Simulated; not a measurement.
Timings for GaAlN2H2: HF and r²SCAN

GaAlN2H2 has 6 atoms, and is taken here as neutral and with spin multiplicity 1. A run at the r²SCAN-D4/def2-SVP level (88 basis functions) took 1.1 s, on 2 threads of an Intel Xeon Platinum 8375C (Ice Lake).

Neighbour distances: Ga–N 2.25 Å, N–N 1.14 Å, Al–H 1.70 to 1.74 Å. No bond of normal length joins AlH2 and GaN2, which come within 2.26 Å. Single points, run with an electronic-structure code. Hardware for each run: 2 threads of an Intel Xeon Platinum 8375C (Ice Lake).

Method     Basis                    Energy (hartree)  HOMO–LUMO gap (eV)  Wall time  Notes
r²SCAN-D4  def2-SVP (88 functions)  −2277.41095       1.55                1.1 s      no search from other starts
HF         STO-3G (39 functions)    −2248.30091       –                   0.60 s

No ratio is drawn from the two times, since the runs differ in settings.

The r²SCAN-D4/def2-SVP run was launched with:
    dft run input.yaml --threads 2 --pin off --max-ram 4350MiB --events-out events.jsonl --progress --plain --runs-dir runs

Each time is the wall time of a single run on a shared host, where other jobs can slow it. The times of the program are those of a development build of December 2026. Unless noted, its times include a search for a lower state from other starts. Results belong to these settings; their convergence is not shown here.
